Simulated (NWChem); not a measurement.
# GeH2BrCl: results and run times by method

GeH2BrCl (SMILES [Cl][GeH2][Br]) has 5 atoms, and is taken here as neutral and with spin multiplicity 1. A run at the PBE0/def2-SVP level (92 basis functions) finished in 40 s in NWChem, on 1 thread of an Intel Xeon Platinum 8259CL (Cascade Lake). Every run below took under a minute.

Neighbour distances: Ge–Br 2.29 Å, Ge–Cl 2.14 Å, Ge–H 1.53 Å. Single points with forces, computed with NWChem 7.3.0. Settings: def2-SVP (92 functions). Each one ran with 1 thread of an Intel Xeon Platinum 8259CL (Cascade Lake).
- PBE: 38 s; energy −5111.02273 hartree, dipole 1.67 D
- HF: 46 s; energy −5107.80890 hartree, HOMO–LUMO gap 14.58 eV, dipole 2.12 D
- PBE0: 40 s; energy −5111.20994 hartree, dipole 1.85 D

With matching settings and hardware, PBE0 took about as long as PBE.

The PBE0 run was launched with `nwchem struct.nw > struct.out`.

Times are wall-clock times, each measured once on a shared host, where other jobs can slow it. The results hold for the settings shown, and need not be converged.
